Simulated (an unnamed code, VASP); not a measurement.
# Ga8Sb3As5: PBEsol and HSE06

The system is a periodic cell of composition Ga8Sb3As5. A run at the HSE06 level (64 atoms, 1×1×1 k mesh) finished in 68 s in the unnamed code, on one NVIDIA GB300 GPU and 8 threads of an Arm Neoverse V2.

Cell: 64 atoms, space group P1, edges of 11.661 Å, angles of 90°, 24.77 Å³ per atom. Single point with forces, populations and analysis of states, computed with the unnamed code. Settings: plane waves to 420 eV with PAW; a 1×1×1 k mesh; no spin polarisation. HSE06 took 68 s on one NVIDIA GB300 GPU and 8 threads of an Arm Neoverse V2. Result: gap 0.73 eV, largest force 0.072 eV/Å.

The cell is the same as above. Single point with forces and stress, run with VASP 6.6.1. Settings: plane waves to 500 eV with PAW (As, Ga_d, Sb); a 1×1×1 shifted k mesh; no spin polarisation; symmetry off. Result: gap 0.73 eV, pressure 0.1 GPa, largest force 0.014 eV/Å.

The HSE06 run was launched with `dft run in.yaml --threads 8 --pin off --max-ram 118750MiB --runs-dir r --events-out ev --progress --plain --backend cuda --devices 0,`.

Times are wall-clock times, each measured once on a host shared with other jobs, which makes it rough. Other jobs may have used the GPU too. The times of the unnamed code are those of a development build of December 2026. Gaps are read on the k mesh, which can miss the band edges. Results belong to these settings; their convergence is not shown here.
